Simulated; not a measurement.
# What r²SCAN and PBE0 cost for C5H6BNO

C5H6BNO (SMILES NB1C=CC=C1C=O) has 14 atoms, and is taken here as neutral and with spin multiplicity 3, which need not be its ground state. A run at the PBE0/def2-SVPD level (211 basis functions) finished in 18 s, on 2 threads of an Intel Xeon at 2.7 GHz. Every run below took under a minute.

Neighbour distances include: C–O 1.22 Å, C–C 1.36 to 1.49 Å, B–N 1.38 Å, B–C 1.59 Å. Single point, run with an electronic-structure code. Settings: def2-SVPD (211 functions); unrestricted. PBE0 took 18 s on 2 threads of an Intel Xeon at 2.7 GHz. Result: energy −348.26691 hartree.

Another geometry was used too. Neighbour distances include: C–O 1.22 Å, C–C 1.34 to 1.46 Å, B–N 1.37 Å, B–C 1.58 to 1.59 Å. Single point, run with an electronic-structure code. Settings: def2-SVP (142 functions); unrestricted; no search from other starts. r²SCAN-D4 took 9.6 s on 2 threads of an Intel Xeon at 2.7 GHz. Result: energy −348.45804 hartree.

The PBE0/def2-SVPD run was launched with `dft run input.yaml --threads 2 --pin off --max-ram 5220MiB --events-out events.jsonl --progress --plain --runs-dir runs`.

Each time is the wall time of a single run on a shared host, where other jobs can slow it. The times of the program are those of a development build of December 2026. Unless noted, its times include a search for a lower state from other starts. Results belong to these settings; their convergence is not shown here.
